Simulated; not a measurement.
# CHS2Se: results and run times by method

CHS2Se (SMILES S=CS[Se-]) has 5 atoms, and is taken here with a charge of −1 and with spin multiplicity 3, which need not be its ground state. A run at the PBE0/def2-TZVPD level (195 basis functions) took 15 s, on 2 threads of an Intel Xeon at 2.7 GHz.

Neighbour distances: Se–S 2.20 Å, C–S 1.66 to 1.70 Å, C–H 1.10 Å. Single point, run with an electronic-structure code. Settings: def2-TZVPD (195 functions); unrestricted. PBE0 took 15 s on 2 threads of an Intel Xeon at 2.7 GHz. Result: energy −3236.09334 hartree.

Another geometry was used too. Neighbour distances: Se–S 2.16 Å, C–S 1.64 to 1.70 Å, C–H 1.08 Å. Single point, computed with an electronic-structure code. Settings: def2-SVPD (123 functions); unrestricted; no search from other starts. r²SCAN-D4 took 4.2 s on 2 threads of an Intel Xeon at 2.7 GHz. Result: energy −3236.02310 hartree.

The PBE0/def2-TZVPD run was launched with `dft run input.yaml --threads 2 --pin off --max-ram 4350MiB --events-out events.jsonl --progress --plain --runs-dir runs`.

Each time is the wall time of a single run on a shared host, where other jobs can slow it. The program was a development build of December 2026, and later builds may differ in speed. Unless noted, its times include a search for a lower state from other starts. Results belong to these settings; their convergence is not shown here.
